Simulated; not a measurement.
# Timings for CH6OSSi2: PBE, CCSD(T) and more

CH6OSSi2 (SMILES OC1([SiH3])[SiH2]S1) has 11 atoms, and is taken here as neutral and with spin multiplicity 1. A run at the CCSD(T)/def2-TZVPP level (272 basis functions) took 5.2 min, on 4 threads of an Arm Neoverse N1.

Neighbour distances include: Si–S 2.09 Å, C–S 1.91 Å, Si–C 1.86 to 1.88 Å, C–O 1.39 Å. Single points, computed with an electronic-structure code. Hardware for each run: 4 threads of an Arm Neoverse N1.

| Method | Basis | Energy (hartree) | Correlation energy (hartree) | HOMO–LUMO gap (eV) | Dipole (D) | Wall time | Notes |
| --- | --- | --- | --- | --- | --- | --- | --- |
| PBE-D4 | def2-TZVPP (272 functions) | −1093.58485 | – | 4.40 | 1.92 | 5.5 s | also forces |
| r²SCAN-D4 | def2-TZVPP (272 functions) | −1094.04115 | – | 4.91 | 2.02 | 12 s | also forces |
| B3LYP-D4 | def2-TZVPP (272 functions) | −1094.25568 | – | 5.96 | 2.10 | 11 s | also forces |
| PBE0-D4 | def2-TZVPP (272 functions) | −1093.67572 | – | 6.40 | – | 7.5 s |  |
| ωB97X-V | def2-TZVPP (272 functions) | −1093.98872 | – | 10.65 | – | 18 s |  |
| B2PLYP | def2-TZVPP (272 functions) | −1093.72022 | – | – | – | 13 s | 17 frozen orbitals |
| MP2 | def2-QZVPP (504 functions) | −1092.60210 | −0.89294 | – | – | 47 s | 17 frozen orbitals |
| CCSD(T) | def2-TZVPP (272 functions) | −1092.59358 | −0.91886 | – | – | 5.2 min | 17 frozen orbitals |

With matching settings and hardware, r²SCAN-D4/def2-TZVPP took about 2.1 times as long as PBE-D4/def2-TZVPP, and B3LYP-D4/def2-TZVPP about 2.0 times. No ratio to PBE-D4/def2-TZVPP is drawn for the other higher levels, since the runs differ in settings.

The CCSD(T)/def2-TZVPP run was launched with `dft run in.yaml --threads 4 --pin off --events-out ev --progress --plain --max-ram 10444MiB`.

Times are wall-clock times, each measured once on a shared host, where other jobs can slow it. The times of the program are those of a development build of December 2026. Unless noted, its times include a search for a lower state from other starts. Results belong to these settings; their convergence is not shown here.
